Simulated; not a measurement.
# Timings for Ga48N46Se2: r²SCAN and HSE06

The system is a supercell of composition Ga48N46Se2 with a charge of +1 per cell. A run at the HSE06 level (96 atoms, 1×1×1 shifted k mesh) finished in 82 s, on one NVIDIA GB200 GPU and 8 threads of an Arm Neoverse V2. Every run below took under five minutes.

Cell: 96 atoms, edges of 9.548, 11.025 and 10.371 Å, angles of 90°, 11.37 Å³ per atom. Single points with forces, populations and analysis of states, computed with an electronic-structure code. Settings: a 1×1×1 shifted k mesh; spin-polarised; symmetry off. Each run used one NVIDIA GB200 GPU and 8 threads of an Arm Neoverse V2.
- r²SCAN (plane waves to 500 eV with PAW): 7.7 s; gap 0.04 eV, largest force 0.081 eV/Å, net moment 0.81 μB
- HSE06 (plane waves to 420 eV with PAW): 82 s; gap 0.27 eV, largest force 0.121 eV/Å, net moment 1.00 μB

No cost ratio is given, since the runs differ in settings. At one k point in this cell, the results of HSE06 may be off.

The HSE06 run was launched with `dft run in.yaml --threads 8 --pin off --max-ram 118750MiB --runs-dir r --events-out ev --progress --plain --backend cuda --devices 0, --max-vram 170GiB`.

Times are wall-clock times, each measured once on a shared host, where other jobs can slow it. Other jobs may have used the GPU too. The times of the program are those of a development build of December 2026. With spin, its times can include a search for a lower state. Gaps lie between the cell's highest filled and lowest empty level on the k mesh. The results hold for the settings shown, and need not be converged.
